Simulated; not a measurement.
# The cost of calculations on C4H9N3Si

C4H9N3Si (SMILES CCc1n[nH]c([SiH3])n1) has 17 atoms, and is taken here as neutral and with spin multiplicity 1. A run at the r²SCAN-D4/def2-SVP level (161 basis functions) needed 2.4 s, on 4 threads of an Arm Neoverse V1. Every run below took under ten seconds.

Neighbour distances include: Si–C 1.87 Å, N–N 1.34 Å, C–N 1.32 to 1.35 Å, C–C 1.49 to 1.53 Å. Single points, run with an electronic-structure code. Hardware for each run: 4 threads of an Arm Neoverse V1.
- r²SCAN-D4 (def2-SVP, 161 functions; no search from other starts): 2.4 s; energy −611.04623 hartree
- HF (STO-3G, 53 functions): 0.24 s; energy −601.69279 hartree

No cost ratio is given, since the runs differ in settings.

The r²SCAN-D4/def2-SVP run was launched with `dft run input.yaml --threads 4 --pin off --max-ram 7830MiB --events-out events.jsonl --progress --plain --runs-dir runs`.

Times are wall-clock times, each measured once on a shared host, where other jobs can slow it. The times of the program are those of a development build of December 2026. Unless noted, its times include a search for a lower state from other starts. The results hold for the settings shown, and need not be converged.
